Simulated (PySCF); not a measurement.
# C5H5F3O2 at 3 levels of theory: results, times and hardware

C5H5F3O2 (SMILES C=C(C(=O)OC)C(F)(F)F) has 15 atoms, and is taken here as neutral and with spin multiplicity 1. A TDDFT calculation at the PBE0/def2-SVPD level (255 basis functions) needed 45 s in PySCF, on 1 thread of an Arm Neoverse V2.

Neighbour distances: C–F 1.34 Å, C–O 1.20 to 1.42 Å, C–C 1.33 to 1.51 Å, C–H 1.08 to 1.09 Å. TDDFT calculations with polarisability, computed with PySCF 2.14.0 (with in-house routines). Settings: density fitting. Each one ran with 1 thread of an Arm Neoverse V2.

| Method | Basis | Lowest singlet excitation (eV) | HOMO–LUMO gap (eV) | Wall time | Notes |
| --- | --- | --- | --- | --- | --- |
| PBE0 | def2-SVPD (255 functions) | 4.88 | 6.64 | 45 s | 6 singlets and 2 triplets |
| ωB97X | def2-SVP (165 functions) | 5.29 | 11.42 | 30 s | 6 singlets and 5 triplets |
| ωB97X-D | 6-31G (100 functions) | 5.11 | 10.47 | 15 s | 1 singlet; Tamm–Dancoff; also fields on a grid |

No ratio to PBE0/def2-SVPD is drawn for ωB97X/def2-SVP or ωB97X-D/6-31G, since the runs differ in settings.

Times are wall-clock times, each measured once on a host shared with other jobs, which makes it rough. Results belong to these settings; their convergence is not shown here.
